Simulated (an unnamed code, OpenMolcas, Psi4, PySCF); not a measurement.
# AlCl2F at 19 levels of theory: results, times and hardware

AlCl2F (SMILES [F][Al]([Cl])[Cl]) has 4 atoms, and is taken here as neutral and with spin multiplicity 3, which need not be its ground state. A run at the CCSD(T)/def2-SVPD level (101 basis functions) took 2.2 min in the unnamed code, on 1 thread of an Intel Xeon Platinum 8375C (Ice Lake).

Neighbour distances: Al–Cl 2.06 Å, Al–F 1.63 Å. Single points, computed with the unnamed code. Settings: unrestricted.

| Method | Basis | Energy (hartree) | Correlation energy (hartree) | Wall time | Hardware | Notes |
| --- | --- | --- | --- | --- | --- | --- |
| PBE | def2-SVPD (101 functions) | −1261.63430 | – | 20 s | 1 thread, Intel Xeon Platinum 8375C (Ice Lake) |  |
| revPBE | def2-SVPD (101 functions) | −1261.97999 | – | 20 s | 1 thread, Intel Xeon Platinum 8375C (Ice Lake) |  |
| r²SCAN | def2-SVPD (101 functions) | −1262.10685 | – | 2.5 min | 1 thread, Intel Xeon Platinum 8375C (Ice Lake) |  |
| HF | def2-SVPD (101 functions) | −1259.89526 | – | 48 s | 1 thread, Intel Xeon Platinum 8375C (Ice Lake) |  |
| B3LYP | def2-SVPD (101 functions) | −1262.27564 | – | 22 s | 1 thread, Intel Xeon Platinum 8375C (Ice Lake) |  |
| PBE0 | def2-SVPD (101 functions) | −1261.71169 | – | 21 s | 1 thread, Intel Xeon Platinum 8375C (Ice Lake) |  |
| ωB97M-V | def2-SVPD (101 functions) | −1262.13400 | – | 3.5 min | 1 thread, Intel Xeon Platinum 8375C (Ice Lake) |  |
| B2PLYP | def2-SVPD (101 functions) | −1261.74600 | – | 36 s | 1 thread, Intel Xeon Platinum 8375C (Ice Lake) | 16 frozen orbitals |
| MP2 | def2-SVPD (101 functions) | −1260.41765 | −0.52239 | 52 s | 1 thread, Intel Xeon Platinum 8375C (Ice Lake) | 16 frozen orbitals |
| RPA@PBE | def2-SVPD (101 functions) | −1260.72986 | −0.90727 | 32 s | 1 thread, Intel Xeon Platinum 8375C (Ice Lake) | 16 frozen orbitals |
| CCSD(T) | def2-SVPD (101 functions) | −1260.47145 | −0.57618 | 2.2 min | 1 thread, Intel Xeon Platinum 8375C (Ice Lake) | 16 frozen orbitals |
| CCSDT | STO-3G (32 functions) | −1246.19592 | −0.03657 | 4.5 s | 1 thread, Arm Neoverse V1 | 16 frozen orbitals |
| CCSDT(Q) | STO-3G (32 functions) | −1246.19600 | −0.03665 | 5.7 s | 1 thread, Arm Neoverse V1 | 16 frozen orbitals |
| full CI | STO-3G (32 functions) | −1246.19590 | – | 33 s | 1 thread, Arm Neoverse V1 | 16 frozen orbitals |

No ratio to PBE/def2-SVPD is drawn for the higher levels, because of different hardware or settings or searches for a lower state. MP2/def2-SVPD gives 91 % of the correlation energy of CCSD(T)/def2-SVPD. The T1 diagnostic reaches 0.073, so coupled cluster is less dependable here than usual.

The geometry is the same as above. Single points, run with Psi4 1.11. Settings: def2-SVPD (101 functions); unrestricted.

| Method | Energy (hartree) | Correlation energy (hartree) | Dipole (D) | Notes |
| --- | --- | --- | --- | --- |
| BLYP | −1262.23291 | – | 1.90 | also forces |
| r²SCAN | −1262.10670 | – | 2.09 | also forces |
| HF | −1259.87492 | – | 2.54 | also forces |
| BHLYP | −1262.17745 | – | 2.44 | also forces |
| DSD-PBEP86 | −1261.10811 | – | – | 16 frozen orbitals; density fitting for correlation |
| MP2 | −1260.42647 | −0.55155 | – | 16 frozen orbitals |
| MP3 | −1260.45038 | −0.57545 | – | 16 frozen orbitals |
| CCSD | −1260.45528 | −0.58035 | – | 16 frozen orbitals |

MP2 gives 95 % of the correlation energy of CCSD.

The geometry is the same as above. Single points, run with PySCF 2.14.0. Settings: def2-SVPD (101 functions); unrestricted.

| Method | Energy (hartree) | Correlation energy (hartree) | Dipole (D) | Notes |
| --- | --- | --- | --- | --- |
| PBE | −1261.63430 | – | 1.85 |  |
| r²SCAN | −1262.10684 | – | 2.09 |  |
| PBE0 | −1261.71169 | – | 2.29 |  |
| B2PLYP | −1261.74600 | – | – | 16 frozen orbitals |
| CCSD(T) | −1260.47463 | −0.59971 | – | 16 frozen orbitals |

The geometry is the same as above. Single points, computed with OpenMolcas 26.06. Settings: def2-SVPD (101 functions); unrestricted. Each one ran with 1 thread of an Arm Neoverse V1.

| Method | Energy (hartree) | Dipole (D) |
| --- | --- | --- |
| PBE | −1261.63431 | 1.85 |
| r²SCAN | −1262.10693 | 2.09 |
| HF | −1259.87492 | 2.54 |
| B3LYP | −1262.27564 | 2.25 |

No ratio to PBE is drawn for r²SCAN or B3LYP, because of possibly different loads on the hosts.

The CCSD(T)/def2-SVPD (unnamed code) run was launched with `dft run molecule.yaml --threads 1 --pin off --max-ram 3480MiB --events-out events.jsonl --progress --plain --runs-dir runs`.

Times are wall-clock times, each measured once on a shared host, where other jobs can slow it. The unnamed code was a development build of December 2026, and later builds may differ in speed. Unless noted, its times include a search for a lower state from other starts. The results hold for the settings shown, and need not be converged.
